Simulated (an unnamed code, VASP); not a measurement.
# What HSE06 cost for Na33Cl31

The system is a supercell of composition Na33Cl31 with a charge of −2 per cell. A run at the HSE06 level (64 atoms, 1×1×1 shifted k mesh) took 26 s in the unnamed code, on one NVIDIA GB300 GPU and 8 threads of an Arm Neoverse V2.

Cell: 64 atoms, edges of 11.200 Å, angles of 90°, 21.95 Å³ per atom. Single point with forces, populations and analysis of states, computed with the unnamed code. Settings: plane waves to 420 eV with PAW; a 1×1×1 shifted k mesh; no spin polarisation; symmetry off. HSE06 took 26 s on one NVIDIA GB300 GPU and 8 threads of an Arm Neoverse V2. Result: largest force 0.094 eV/Å.

At one k point in this cell, the results of HSE06 may be off.

The cell is the same as above. Single point with forces, stress and fields on a grid, computed with VASP 6.6.1. Settings: plane waves to 400 eV with PAW (Cl, Na_pv); a 1×1×1 shifted k mesh; no spin polarisation; symmetry off; PBEsol. Result: largest force 0.008 eV/Å.

The HSE06 run was launched with `dft run in.yaml --threads 8 --pin off --max-ram 118750MiB --runs-dir r --events-out ev --progress --plain --backend cuda --devices 0,`.

Times are wall-clock times, each measured once on a shared host, where other jobs can slow it. Other jobs may have used the GPU too. The unnamed code was a development build of December 2026, and later builds may differ in speed. The results hold for the settings shown, and need not be converged.
